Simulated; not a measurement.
How long does CCSD(T) take for B2H2O2?

B2H2O2 has 6 atoms, and is taken here as neutral and with spin multiplicity 1. A run at the CCSD(T)/def2-TZVPP level (152 basis functions) took 26 s, on 2 threads of an Arm Neoverse V1. Every run below took under a minute.

Neighbour distances: B–O 1.24 to 1.28 Å, B–B 1.74 Å, O–H 0.96 Å, B–H 1.25 Å. Single points, computed with an electronic-structure code. Settings: def2-TZVPP (152 functions). Each run used 2 threads of an Arm Neoverse V1.

Method     Energy (hartree)  Correlation energy (hartree)  HOMO–LUMO gap (eV)  Wall time  Notes
PBE-D4     −201.19571        –                             –                   1.4 s
r²SCAN-D4  −201.32067        –                             –                   2.9 s
B3LYP-D4   −201.44400        –                             –                   1.8 s
PBE0-D4    −201.19296        –                             4.38                1.7 s
ωB97M-V    −201.36217        –                             –                   6.0 s
CCSD(T)    −201.03149        −0.70202                      –                   26 s       4 frozen orbitals

At the same numerical settings on the same kind of machine, r²SCAN-D4 took about 2.1 times as long as PBE-D4, ωB97M-V about 4.4 times and CCSD(T) about 19 times.

The CCSD(T) run was launched with:
    dft run in.yaml --threads 2 --pin off --events-out ev --progress --plain --max-ram 4352MiB

Times are wall-clock times, each measured once on a host shared with other jobs, which makes it rough. The program was a development build of December 2026, and later builds may differ in speed. Unless noted, its times include a search for a lower state from other starts. Results belong to these settings; their convergence is not shown here.
